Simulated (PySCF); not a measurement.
# The cost of calculations on C8H14S

C8H14S (SMILES CSC1=CCCCCC1) has 23 atoms, and is taken here as neutral and with spin multiplicity 1. A run at the HSE06/6-31+G* level (194 basis functions) needed 27 s in PySCF, on 1 thread of an AMD EPYC 9R45 (Zen 5). Every run below took under a minute.

Neighbour distances: C–S 1.79 to 1.82 Å, C–C 1.33 to 1.53 Å, C–H 1.08 to 1.09 Å. NMR calculation, run with PySCF 2.14.0 (with in-house routines). Settings: 6-31G* (158 functions); density fitting. PBE0 took 14 s on 1 thread of an AMD EPYC 9R45 (Zen 5). Result: mean C shielding 140.0 ppm, mean H shielding 30.07 ppm, HOMO–LUMO gap 6.28 eV.

Another geometry was used too. Neighbour distances: C–S 1.76 to 1.81 Å, C–C 1.33 to 1.54 Å, C–H 1.08 to 1.10 Å. Single point, computed with PySCF 2.14.0 (with in-house routines). Settings: 6-31+G* (194 functions); density fitting. HSE06 took 27 s on 1 thread of an AMD EPYC 9R45 (Zen 5). Result: energy −710.96064 hartree, HOMO–LUMO gap 5.00 eV, dipole 1.97 D.

Times are wall-clock times, each measured once on a shared host, where other jobs can slow it. Results belong to these settings; their convergence is not shown here.
